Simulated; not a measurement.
# What PBE and PBE0 cost for Si30H34

Si30H34 has 64 atoms, and is taken here with a charge of +1 and with spin multiplicity 2. A run at the PBE0-D4/def2-SVP level (710 basis functions) took 46 s, on one NVIDIA H100 GPU and 4 threads of an AMD EPYC 7R13 (Zen 3). Every run below took under a minute.

Neighbour distances: Si–Si 2.35 to 2.37 Å, Si–H 1.51 Å. Single points, computed with an electronic-structure code. Settings: def2-SVP (710 functions); unrestricted; no search from other starts; density fitting. Each one ran with one NVIDIA H100 GPU and 4 threads of an AMD EPYC 7R13 (Zen 3).
- PBE-D4 (started from an earlier run): 16 s; energy −8698.43134 hartree
- PBE0-D4: 46 s; energy −8699.29456 hartree

No ratio is drawn from the two times, since the runs differ in settings.

The PBE0-D4 run was launched with `dft run in.yaml --threads 4 --pin off --events-out ev --progress --plain --max-ram 46080MiB --backend cuda --devices 0, --max-vram 37GiB`.

Times are wall-clock times, each measured once on a host shared with other jobs, which makes it rough. Other jobs may have used the GPU too. The program was a development build of December 2026, and later builds may differ in speed. Results belong to these settings; their convergence is not shown here.
